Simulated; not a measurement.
Timings for CH2ClGaO: LDA, CCSD(T) and more

CH2ClGaO has 6 atoms, and is taken here as neutral and with spin multiplicity 1. A run at the CCSD(T)/def2-TZVPP level (180 basis functions) needed 76 s, on 2 threads of an Arm Neoverse V1. Every run below took under five minutes.

Neighbour distances: Ga–Cl 2.27 Å, C–O 1.20 Å, C–H 1.10 Å. No bond of normal length joins GaCl and CH2O, which come within 2.56 Å. Single points, run with an electronic-structure code. Each run used 2 threads of an Arm Neoverse V1.

Method     Basis                       Energy (hartree)  Correlation energy (hartree)  HOMO–LUMO gap (eV)  Dipole (D)  Wall time  Notes
LDA        def2-TZVPP (180 functions)  −2494.27357       –                             2.49                –           1.4 s
revPBE-D4  def2-TZVPP (180 functions)  −2499.45191       –                             2.59                –           2.2 s
B97M-V     def2-TZVPP (180 functions)  −2499.17950       –                             3.05                –           10 s
r²SCAN-D4  def2-TZVPP (180 functions)  −2499.58753       –                             3.05                2.94        6.0 s      also forces
HSE06-D4   def2-TZVPP (180 functions)  −2499.14813       –                             3.97                –           3.9 s
PBE0-D4    def2-TZVPP (180 functions)  −2499.16202       –                             4.76                –           3.6 s
ωB97X-V    def2-TZVPP (180 functions)  −2499.40492       –                             9.26                –           8.5 s
PBE-QIDH   def2-TZVPP (180 functions)  −2498.71309       –                             –                   –           6.5 s      16 frozen orbitals
MP2        def2-QZVPP (333 functions)  −2497.89703       −1.08196                      –                   –           22 s       16 frozen orbitals
RPA@PBE    def2-TZVPP (180 functions)  −2497.93484       −1.23971                      –                   –           4.9 s      16 frozen orbitals
CCSD(T)    def2-TZVPP (180 functions)  −2497.59946       −0.84220                      –                   –           76 s       16 frozen orbitals

At the same numerical settings on the same kind of machine, PBE-QIDH/def2-TZVPP took about 4.8 times as long as LDA/def2-TZVPP, RPA@PBE/def2-TZVPP about 3.6 times and CCSD(T)/def2-TZVPP about 56 times. No ratio to LDA/def2-TZVPP is drawn for r²SCAN-D4/def2-TZVPP or MP2/def2-QZVPP, since the runs differ in settings.

The CCSD(T)/def2-TZVPP run was launched with:
    dft run in.yaml --threads 2 --pin off --events-out ev --progress --plain --max-ram 4352MiB

Times are wall-clock times, each measured once on a shared host, where other jobs can slow it. The program was a development build of December 2026, and later builds may differ in speed. Unless noted, its times include a search for a lower state from other starts. The results hold for the settings shown, and need not be converged.
